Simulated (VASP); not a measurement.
# How long does r²SCAN take for NbIr2?

The system is a crystal of composition NbIr2. A run at the r²SCAN level (6 atoms, 8×8×8 k mesh) needed 5.5 min in VASP, with 1 MPI rank on an Intel Xeon Platinum 8488C (Sapphire Rapids). Every run below took under ten minutes.

Cell: 6 atoms, space group Fd-3m, edges of 5.133 Å, angles of 60°, 15.94 Å³ per atom. Single points, run with VASP 6.6.1. Settings: no spin polarisation.

| Method | Basis | k mesh | Gap (eV) | Pressure (GPa) | Wall time | Hardware |
| --- | --- | --- | --- | --- | --- | --- |
| revPBE | PAW (Ir, Nb_sv), 520 eV | 4×4×4 | none | 7.4 | 52 s | 1 MPI rank, AMD EPYC 7R13 (Zen 3) |
| r²SCAN | PAW (Ir, Nb_sv), 550 eV | 8×8×8 | none | 1.3 | 5.5 min | 1 MPI rank, Intel Xeon Platinum 8488C (Sapphire Rapids) |

No ratio is drawn from the two times, since the runs differ in hardware and settings. The time of r²SCAN includes a first step with PBE, which took 93 s. A busy host probably lengthened the run of revPBE.

Each step of the r²SCAN run was launched with `mpirun -np 1 vasp_std > vasp.out`.

Times are wall-clock times, each measured once on a host shared with other jobs, which makes it rough. The results hold for the settings shown, and need not be converged.
